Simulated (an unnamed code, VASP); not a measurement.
# In3Ga13P16 at 2 levels of theory: results, times and hardware

The system is a periodic cell of composition In3Ga13P16. A run at the HSE06 level (64 atoms, 1×1×1 k mesh) needed 32 s in the unnamed code, on one NVIDIA GB300 GPU and 8 threads of an Arm Neoverse V2.

Cell: 64 atoms, space group P1, edges of 11.056 Å, angles of 90°, 21.12 Å³ per atom. Single point with forces, populations and analysis of states, run with the unnamed code. Settings: plane waves to 420 eV with PAW; a 1×1×1 k mesh; no spin polarisation. HSE06 took 32 s on one NVIDIA GB300 GPU and 8 threads of an Arm Neoverse V2. Result: gap 2.26 eV, largest force 0.082 eV/Å.

The cell is the same as above. Single point with forces, stress and fields on a grid, computed with VASP 6.6.1. Settings: plane waves to 520 eV with PAW (Ga_d, In_d, P); a 1×1×1 shifted k mesh; no spin polarisation; PBEsol, with 1 MPI rank on a virtual AMD Turin. Result: gap 2.24 eV, pressure 0.0 GPa, largest force 0.015 eV/Å.

A busy host probably lengthened the run of PBEsol.

Times are wall-clock times, each measured once on a host shared with other jobs, which makes it rough. Other jobs may have used the GPU too. The unnamed code was a development build of December 2026, and later builds may differ in speed. Gaps are read on the k mesh, which can miss the band edges. Results belong to these settings; their convergence is not shown here.
